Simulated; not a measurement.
C6H5Cl at 8 levels of theory: results, times and hardware

C6H5Cl has 12 atoms, and is taken here with a charge of +1 and with spin multiplicity 2. A run at the CCSD(T)/def2-TZVPP level (298 basis functions) needed 20 s, on one NVIDIA H100 GPU and 2 threads of an AMD EPYC 7R13 (Zen 3). Every run below took under a minute.

Neighbour distances: C–Cl 1.73 Å, C–C 1.39 Å, C–H 1.08 Å. Single points, run with an electronic-structure code. Settings: unrestricted. Hardware for each run: one NVIDIA H100 GPU and 2 threads of an AMD EPYC 7R13 (Zen 3).

Method     Basis                       Energy (hartree)  Correlation energy (hartree)  Wall time  Notes
PBE-D4     def2-TZVPP (298 functions)  −691.14138        –                             5.5 s
r²SCAN-D4  def2-TZVPP (298 functions)  −691.45504        –                             8.5 s
B3LYP-D4   def2-TZVPP (298 functions)  −691.65419        –                             7.5 s
PBE0-D4    def2-TZVPP (298 functions)  −691.19381        –                             10 s
ωB97M-V    def2-TZVPP (298 functions)  −691.49520        –                             12 s
B2PLYP     def2-TZVPP (298 functions)  −691.27759        –                             7.5 s      11 frozen orbitals
MP2        def2-QZVPP (562 functions)  −690.58709        −1.14461                      17 s       11 frozen orbitals
CCSD(T)    def2-TZVPP (298 functions)  −690.60178        −1.18151                      20 s       11 frozen orbitals

No ratio to PBE-D4/def2-TZVPP is drawn for the higher levels, because of different settings or searches for a lower state. ⟨S²⟩ of the unrestricted determinant reaches 0.92, against 0.75 for a pure spin state.

The CCSD(T)/def2-TZVPP run was launched with:
    dft run in.yaml --threads 2 --pin off --events-out ev --progress --plain --max-ram 22528MiB --backend cuda --devices 0, --max-vram 18GiB

Times are wall-clock times, each measured once on a host shared with other jobs, which makes it rough. Other jobs may have used the GPU too. The times of the program are those of a development build of December 2026. Unless noted, its times include a search for a lower state from other starts. Results belong to these settings; their convergence is not shown here.
